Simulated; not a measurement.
ZrRe2: results and run times by method

The system is a crystal of composition ZrRe2. A run at the r²SCAN level (6 atoms, 8×8×8 k mesh) needed 9.8 s, on 1 thread of an AMD EPYC 9R14 (Zen 4). Every run below took under a minute.

Cell: 6 atoms, space group Fd-3m, edges of 5.302 Å, angles of 60°, 17.57 Å³ per atom. Single points with forces and stress, computed with an electronic-structure code. Settings: an 8×8×8 k mesh; no spin polarisation. Each one ran with 1 thread of an AMD EPYC 9R14 (Zen 4).

Method  Basis        Gap (eV)  Pressure (GPa)  Wall time  Notes
PBE     PAW, 420 eV  none      0.0             46 s       also bands on a path, DOS, Bader charges, populations and fields on a grid
r²SCAN  PAW, 500 eV  none      −2.9            9.8 s

No cost ratio is given, since the runs differ in settings.

The r²SCAN run was launched with:
    dft run input.yaml --threads 1 --pin off --max-ram 2560MiB --backend cpu --events-out ev --progress --plain --runs-dir out

Times are wall-clock times, each measured once on a host shared with other jobs, which makes it rough. The program was a development build of December 2026, and later builds may differ in speed. Results belong to these settings; their convergence is not shown here.
